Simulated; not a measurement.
# The cost of calculations on CHBCu

CHBCu (SMILES B=[C+][Cu]) has 4 atoms, and is taken here with a charge of +1 and with spin multiplicity 3, which need not be its ground state. A run at the CCSD(T)/def2-TZVPP level (140 basis functions) finished in 36 s, on 2 threads of an Intel Xeon 6975P-C (Granite Rapids). Every run below took under a minute.

Neighbour distances: Cu–C 1.84 Å, B–C 1.42 Å, B–H 1.17 Å. Single points, computed with an electronic-structure code. Settings: unrestricted. Hardware for each run: 2 threads of an Intel Xeon 6975P-C (Granite Rapids).
- PBE0 (def2-TZVPD, 131 functions; also forces): 2.2 s; energy −1703.34280 hartree
- CCSD(T) (def2-TZVPP, 140 functions; 7 frozen orbitals): 36 s; energy −1702.69798 hartree, correlation energy −0.96008 hartree

No ratio is drawn from the two times, since the runs differ in settings.

The CCSD(T)/def2-TZVPP run was launched with `dft run input.yaml --threads 2 --pin off --max-ram 4350MiB --events-out events.jsonl --progress --plain --runs-dir runs`.

Times are wall-clock times, each measured once on a host shared with other jobs, which makes it rough. The program was a development build of December 2026, and later builds may differ in speed. Unless noted, its times include a search for a lower state from other starts. The results hold for the settings shown, and need not be converged.
